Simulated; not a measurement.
# Li15Nb16HO48: results and run times by method

The system is a supercell of composition Li15Nb16HO48. A run at the r²SCAN level (80 atoms, 1×1×1 k mesh) needed 15 s, on 8 threads of an Arm Neoverse V2. Every run below took under five minutes.

Cell: 80 atoms, edges of 10.989 Å, angles of 55.9°, 10.61 Å³ per atom. Single points with forces, run with an electronic-structure code. Settings: a 1×1×1 k mesh; no spin polarisation; symmetry off.

| Method | Basis | Gap (eV) | Largest force (eV/Å) | Wall time | Hardware |
| --- | --- | --- | --- | --- | --- |
| PBE | PAW, 420 eV | 3.52 | 0.008 | 6.9 s | 8 threads, Intel Xeon Platinum 8488C (Sapphire Rapids) |
| r²SCAN | PAW, 500 eV | 3.93 | 0.349 | 15 s | 8 threads, Arm Neoverse V2 |

No ratio is drawn from the two times, since the runs differ in hardware and settings.

The starting cell is the same as above. Relaxation of the atoms, computed with an electronic-structure code. Settings: plane waves to 500 eV with PAW; a 1×1×1 k mesh; no spin polarisation; symmetry off. r²SCAN took 81 s on 8 threads of an Arm Neoverse V1. Result: gap 3.94 eV.

The r²SCAN (single point) run was launched with `dft run input.yaml --threads 8 --pin off --max-ram 18432MiB --backend cpu --events-out ev --progress --plain --runs-dir out`.

Each time is the wall time of a single run on a host shared with other jobs, which makes it rough. The program was a development build of December 2026, and later builds may differ in speed. Gaps lie between the cell's highest filled and lowest empty level on the k mesh. The 1×1×1 mesh is coarse, and a denser one would cost more. The results hold for the settings shown, and need not be converged.
